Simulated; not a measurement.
# What r²SCAN and CCSD(T) cost for BOBr

BOBr (SMILES O=BBr) has 3 atoms, and is taken here as neutral and with spin multiplicity 1. A run at the CCSD(T)/def2-TZVPP level (110 basis functions) finished in 7.5 s, on 1 thread of an Arm Neoverse V2. Every run below took under ten seconds.

Neighbour distances: B–Br 1.83 Å, B–O 1.20 Å. Single points, run with an electronic-structure code. Hardware for each run: 1 thread of an Arm Neoverse V2.
- PBE0 (def2-TZVPD, 134 functions; also forces): 4.5 s; energy −2673.93074 hartree, HOMO–LUMO gap 8.85 eV, dipole 3.00 D
- CCSD(T) (def2-TZVPP, 110 functions; 11 frozen orbitals): 7.5 s; energy −2672.70215 hartree, correlation energy −0.62199 hartree

No ratio is drawn from the two times, since the runs differ in settings.

Another geometry was used too. Neighbour distances: B–Br 1.80 Å, B–O 1.19 Å. Single point, run with an electronic-structure code. Settings: def2-SVP (60 functions); no search from other starts. r²SCAN-D4 took 1.3 s on 1 thread of an Arm Neoverse V2. Result: energy −2673.85415 hartree.

The CCSD(T)/def2-TZVPP run was launched with `dft run input.yaml --threads 1 --pin off --max-ram 2610MiB --events-out events.jsonl --progress --plain --runs-dir runs`.

Each time is the wall time of a single run on a shared host, where other jobs can slow it. The program was a development build of December 2026, and later builds may differ in speed. Unless noted, its times include a search for a lower state from other starts. The results hold for the settings shown, and need not be converged.
